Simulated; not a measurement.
What PBEsol and HSE06 cost for In32O48F

The system is a supercell of composition In32O48F with a charge of +1 per cell. A run at the HSE06 level (81 atoms, 1×1×1 shifted k mesh) needed 83 s, on one NVIDIA GB200 GPU and 8 threads of an Arm Neoverse V2. Every run below took under five minutes.

Cell: 81 atoms, edges of 10.161 Å, angles of 90°, 12.95 Å³ per atom. Single point with forces, populations and analysis of states, run with an electronic-structure code. Settings: plane waves to 420 eV with PAW; a 1×1×1 shifted k mesh; spin-polarised; symmetry off. HSE06 took 83 s on one NVIDIA GB200 GPU and 8 threads of an Arm Neoverse V2. Result: gap 0.29 eV, largest force 0.576 eV/Å, net moment 2.00 μB.

At one k point in this cell, the results of HSE06 may be off. The forces show that the atoms are well away from equilibrium.

Starting cell: 81 atoms, edges of 10.161 Å, angles of 90°, 12.95 Å³ per atom. Its atoms' positions may differ from those above. Relaxation of the atoms, computed with an electronic-structure code. Further output: populations. Settings: plane waves to 420 eV with PAW; a 1×1×1 shifted k mesh; no spin polarisation; symmetry off. PBEsol took 5.1 s on one NVIDIA GB200 GPU and 8 threads of an Arm Neoverse V2. Result: no gap.

The HSE06 run was launched with:
    dft run in.yaml --threads 8 --pin off --max-ram 118750MiB --runs-dir r --events-out ev --progress --plain --backend cuda --devices 0, --max-vram 170GiB

Each time is the wall time of a single run on a host shared with other jobs, which makes it rough. Other jobs may have used the GPU too. The times of the program are those of a development build of December 2026. With spin, its times can include a search for a lower state. Gaps lie between the cell's highest filled and lowest empty level on the k mesh. The 1×1×1 mesh is coarse, and a denser one would cost more. The results hold for the settings shown, and need not be converged.
